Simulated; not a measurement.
# The cost of calculations on NbNHClF2

NbNHClF2 (SMILES [NH]=[Nb]([F])([F])[Cl]) has 6 atoms, and is taken here as neutral and with spin multiplicity 1. A run at the CCSD(T)/def2-TZVPP level (205 basis functions) needed 2.6 min, on 4 threads of an Arm Neoverse V1. Every run below took under five minutes.

Neighbour distances: Nb–Cl 2.29 Å, Nb–F 1.86 Å, Nb–N 1.73 Å, N–H 1.01 Å. Single points, run with an electronic-structure code. Settings: core potential. Each one ran with 4 threads of an Arm Neoverse V1.

| Method | Basis | Energy (hartree) | Correlation energy (hartree) | HOMO–LUMO gap (eV) | Dipole (D) | Wall time | Notes |
| --- | --- | --- | --- | --- | --- | --- | --- |
| LDA | def2-TZVPP (205 functions) | −769.30668 | – | 4.41 | – | 1.1 s |  |
| BLYP-D4 | def2-TZVPP (205 functions) | −772.57108 | – | 4.41 | – | 2.2 s |  |
| B97M-V | def2-TZVPP (205 functions) | −772.40704 | – | 4.91 | – | 8.0 s |  |
| r²SCAN-D4 | def2-TZVPP (205 functions) | −772.49785 | – | 4.86 | 1.24 | 5.0 s | also forces |
| HSE06-D4 | def2-TZVPP (205 functions) | −772.16074 | – | 5.87 | – | 2.9 s |  |
| LC-ωPBE | def2-TZVPP (205 functions) | −772.32836 | – | 11.70 | – | 2.5 s |  |
| PBE0-D4 | def2-TZVPP (205 functions) | −772.17985 | – | 6.66 | – | 2.5 s |  |
| B2PLYP | def2-TZVPP (205 functions) | −772.24424 | – | – | – | 5.5 s | 8 frozen orbitals |
| MP2 | def2-QZVPP (352 functions) | −771.65436 | −1.50078 | – | – | 12 s | 8 frozen orbitals |
| RPA@PBE | def2-TZVPP (205 functions) | −772.05433 | −2.01967 | – | – | 5.5 s | 8 frozen orbitals |
| CCSD(T) | def2-TZVPP (205 functions) | −771.54056 | −1.41604 | – | – | 2.6 min | 8 frozen orbitals |

At the same numerical settings on the same kind of machine, B2PLYP/def2-TZVPP took about 5.0 times as long as LDA/def2-TZVPP, RPA@PBE/def2-TZVPP about 5.0 times and CCSD(T)/def2-TZVPP about 140 times. No ratio to LDA/def2-TZVPP is drawn for r²SCAN-D4/def2-TZVPP or MP2/def2-QZVPP, since the runs differ in settings.

The CCSD(T)/def2-TZVPP run was launched with `dft run in.yaml --threads 4 --pin off --events-out ev --progress --plain --max-ram 10444MiB`.

Each time is the wall time of a single run on a host shared with other jobs, which makes it rough. The program was a development build of December 2026, and later builds may differ in speed. Unless noted, its times include a search for a lower state from other starts. Results belong to these settings; their convergence is not shown here.
